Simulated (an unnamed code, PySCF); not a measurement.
# How long does PBE0 take for C3H4ClN3?

C3H4ClN3 (SMILES Cn1cnnc1Cl) has 11 atoms, and is taken here as neutral and with spin multiplicity 1. An NMR calculation at the PBE0/pcSseg-1 level (146 basis functions) took 13 s in PySCF, on 1 thread of an Arm Neoverse V2.

Neighbour distances: C–Cl 1.69 Å, N–N 1.34 Å, C–N 1.30 to 1.43 Å, C–H 1.07 to 1.09 Å. NMR calculations with field gradients, run with PySCF 2.14.0 (with in-house routines). Settings: density fitting. Hardware for each run: 1 thread of an Arm Neoverse V2.

| Method | Basis | Mean C shielding (ppm) | Mean H shielding (ppm) | HOMO–LUMO gap (eV) | Wall time | Notes |
| --- | --- | --- | --- | --- | --- | --- |
| BLYP | 6-311G** (158 functions) | 75.7 | 27.67 | 4.84 | 22 s | also a triplet excitation |
| PBE0 | pcSseg-1 (146 functions) | 77.4 | 27.07 | 7.57 | 13 s |  |
| ωB97X | aug-cc-pVDZ (201 functions) | 92.6 | 27.18 | 10.60 | 28 s |  |

No ratio to BLYP/6-311G** is drawn for PBE0/pcSseg-1 or ωB97X/aug-cc-pVDZ, since the runs differ in settings.

Neighbour distances: C–Cl 1.69 Å, N–N 1.34 Å, C–N 1.30 to 1.43 Å, C–H 1.07 to 1.09 Å. Single point, run with the unnamed code. Settings: def2-SVP (122 functions); no search from other starts. r²SCAN-D4 result: energy −740.61303 hartree.

The r²SCAN-D4/def2-SVP run was launched with `dft run input.yaml --threads 2 --pin off --max-ram 4350MiB --events-out events.jsonl --progress --plain --runs-dir runs`.

Each time is the wall time of a single run on a shared host, where other jobs can slow it. The results hold for the settings shown, and need not be converged.
